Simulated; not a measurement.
# What PBE and CCSD(T) cost for C3H6N

C3H6N has 10 atoms, and is taken here with a charge of +1 and with spin multiplicity 1. A run at the CCSD(T)/def2-TZVPP level (208 basis functions) finished in 70 s, on 2 threads of an Arm Neoverse V2. Every run below took under five minutes.

Neighbour distances: C–N 1.24 to 1.51 Å, C–C 1.48 to 1.49 Å, N–H 1.02 Å, C–H 1.09 Å. Single points, computed with an electronic-structure code. Settings: def2-TZVPP (208 functions). Each one ran with 2 threads of an Arm Neoverse V2.
- PBE-D4: 1.7 s; energy −172.17453 hartree
- r²SCAN-D4: 3.5 s; energy −172.28932 hartree
- B3LYP-D4: 2.2 s; energy −172.40547 hartree
- PBE0-D4: 2.2 s; energy −172.19045 hartree, HOMO–LUMO gap 7.46 eV
- ωB97M-V: 7.5 s; energy −172.31334 hartree
- CCSD(T) (4 frozen orbitals): 70 s; energy −172.02556 hartree, correlation energy −0.74080 hartree

On like hardware and at like settings, r²SCAN-D4 took about 2.0 times as long as PBE-D4, ωB97M-V about 4.4 times and CCSD(T) about 41 times.

The CCSD(T) run was launched with `dft run in.yaml --threads 2 --pin off --events-out ev --progress --plain --max-ram 4352MiB`.

Times are wall-clock times, each measured once on a shared host, where other jobs can slow it. The times of the program are those of a development build of December 2026. Unless noted, its times include a search for a lower state from other starts. Results belong to these settings; their convergence is not shown here.
